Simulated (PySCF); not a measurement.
The cost of calculations on C10H9BrO

C10H9BrO (SMILES CC(=O)c1c(Br)ccc2c1CC2) has 21 atoms, and is taken here as neutral and with spin multiplicity 1. A run at the PBE0/def2-SVP level (231 basis functions) took 16 s in PySCF, on 1 thread of an AMD EPYC 9B45 (Zen 5). Every run below took under a minute.

Neighbour distances: C–Br 1.90 Å, C–O 1.21 Å, C–C 1.37 to 1.55 Å, C–H 1.08 to 1.09 Å. NMR calculation, computed with PySCF 2.14.0 (with in-house routines). Settings: 6-31G* (204 functions); density fitting. ωB97X-D took 42 s on 1 thread of an AMD EPYC 9B45 (Zen 5). Result: mean C shielding 90.0 ppm, mean H shielding 28.69 ppm, HOMO–LUMO gap 8.71 eV.

The geometry is the same as above. Single point, run with PySCF 2.14.0 (with in-house routines). Settings: def2-SVP (231 functions); density fitting. PBE0 took 16 s on 1 thread of an AMD EPYC 9B45 (Zen 5). Result: energy −3034.34609 hartree, HOMO–LUMO gap 5.16 eV, dipole 4.64 D.

Each time is the wall time of a single run on a host shared with other jobs, which makes it rough. The results hold for the settings shown, and need not be converged.
